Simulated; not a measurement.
How long does HSE06 take for Na3N?

The system is a crystal of composition Na3N. A run at the HSE06 level (4 atoms, 4×4×4 k mesh) finished in 24 s, on 2 threads of an Arm Neoverse V2.

Cell: 4 atoms, space group Pm-3m, edges of 4.709 Å, angles of 90°, 26.10 Å³ per atom. Single points with forces and stress, computed with an electronic-structure code. Settings: no spin polarisation. Each one ran with 2 threads of an Arm Neoverse V2.

Method  Basis        k mesh  Gap (eV)  Pressure (GPa)  Wall time  Notes
PBE     PAW, 420 eV  6×6×6   none      0.5             2.5 s      also bands on a path
r²SCAN  PAW, 500 eV  6×6×6   none      0.0             3.3 s      also bands on a path
HSE06   PAW, 420 eV  4×4×4   none      −0.1            24 s       also bands on a path and fields on a grid
PBE0    PAW, 420 eV  4×4×4   none      −0.1            28 s

No ratio to PBE is drawn for r²SCAN, HSE06 or PBE0, since the runs differ in settings.

The starting cell is the same as above. Relaxation of cell and atoms, computed with an electronic-structure code. Settings: plane waves to 420 eV with PAW; a 4×4×4 k mesh; no spin polarisation. HSE06 took 32 s on 2 threads of an Arm Neoverse V2. Result: relaxed volume 26.02 Å³/atom, no gap.

Starting cell: 4 atoms, space group Pm-3m, edges of 4.742 Å, angles of 90°, 26.67 Å³ per atom. Relaxations of cell and atoms, computed with an electronic-structure code. Settings: no spin polarisation.

Method      Basis        k mesh    Relaxed volume (Å³/atom)  Gap (eV)  Wall time  Hardware                    Notes
PBE-D3(BJ)  PAW, 420 eV  10×10×10  25.59                     none      24 s       1 thread, Arm Neoverse V1
r²SCAN      PAW, 500 eV  6×6×6     26.10                     none      10 s       2 threads, Arm Neoverse V2  also fields on a grid

No cost ratio is given, since the runs differ in hardware and settings.

The HSE06 (single point) run was launched with:
    dft run input.yaml --threads 2 --pin off --max-ram 2211MiB --backend cpu --events-out ev --progress --plain --runs-dir out

Each time is the wall time of a single run on a host shared with other jobs, which makes it rough. The program was a development build of December 2026, and later builds may differ in speed. The results hold for the settings shown, and need not be converged.
